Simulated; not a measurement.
# Timings for C2H9GeNSi: r²SCAN, CCSD(T) and more

C2H9GeNSi (SMILES C1[NH][GeH2][CH2][SiH2]1) has 14 atoms, and is taken here as neutral and with spin multiplicity 1. A run at the CCSD(T)/def2-SVP level (137 basis functions) finished in 20 s, on 4 threads of an Arm Neoverse V1.

Neighbour distances include: Ge–N 1.86 Å, Ge–C 1.98 Å, Si–C 1.90 to 1.91 Å, C–N 1.46 Å. Single points, computed with an electronic-structure code. Hardware for each run: 4 threads of an Arm Neoverse V1.
- MP2 (def2-TZVPP, 309 functions; 17 frozen orbitals): 7.8 s; energy −2500.73314 hartree, correlation energy −0.94010 hartree
- CCSD(T) (def2-SVP, 137 functions; 17 frozen orbitals): 20 s; energy −2500.13376 hartree, correlation energy −0.86014 hartree

No ratio is drawn from the two times, since the runs differ in settings.

Another geometry was used too. Neighbour distances include: Ge–N 1.81 Å, Ge–C 1.97 Å, Si–C 1.90 to 1.91 Å, C–N 1.46 Å. Single point, run with an electronic-structure code. Settings: def2-SVP (137 functions); no search from other starts. r²SCAN-D4 took 2.1 s on 4 threads of an Arm Neoverse V1. Result: energy −2502.31216 hartree.

The CCSD(T)/def2-SVP run was launched with `dft run input.yaml --threads 4 --pin off --max-ram 7830MiB --events-out events.jsonl --progress --plain --runs-dir runs`.

Each time is the wall time of a single run on a shared host, where other jobs can slow it. The times of the program are those of a development build of December 2026. Unless noted, its times include a search for a lower state from other starts. The results hold for the settings shown, and need not be converged.
